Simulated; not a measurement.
# AlSnSi2H4: results and run times by method

AlSnSi2H4 has 8 atoms, and is taken here with a charge of +1 and with spin multiplicity 1. A run at the r²SCAN-D4/def2-SVP level (100 basis functions) took 2.3 s, on 2 threads of an Arm Neoverse V2. Every run below took under ten seconds.

Neighbour distances: Sn–Si 2.70 Å, Al–Si 2.50 Å, Si–H 1.49 Å, Al–H 1.57 Å. No bond of normal length joins AlSnSi2H3 and H, which come within 2.12 Å. Single points, run with an electronic-structure code. Each run used 2 threads of an Arm Neoverse V2.

| Method | Basis | Energy (hartree) | HOMO–LUMO gap (eV) | Wall time | Notes |
| --- | --- | --- | --- | --- | --- |
| r²SCAN-D4 | def2-SVP (100 functions) | −1037.50505 | 1.06 | 2.3 s | no search from other starts; core potential |
| HF | STO-3G (58 functions) | −6775.54092 | – | 0.60 s |  |

No cost ratio is given, since the runs differ in settings.

The r²SCAN-D4/def2-SVP run was launched with `dft run input.yaml --threads 2 --pin off --max-ram 4350MiB --events-out events.jsonl --progress --plain --runs-dir runs`.

Each time is the wall time of a single run on a host shared with other jobs, which makes it rough. The program was a development build of December 2026, and later builds may differ in speed. Unless noted, its times include a search for a lower state from other starts. Results belong to these settings; their convergence is not shown here.
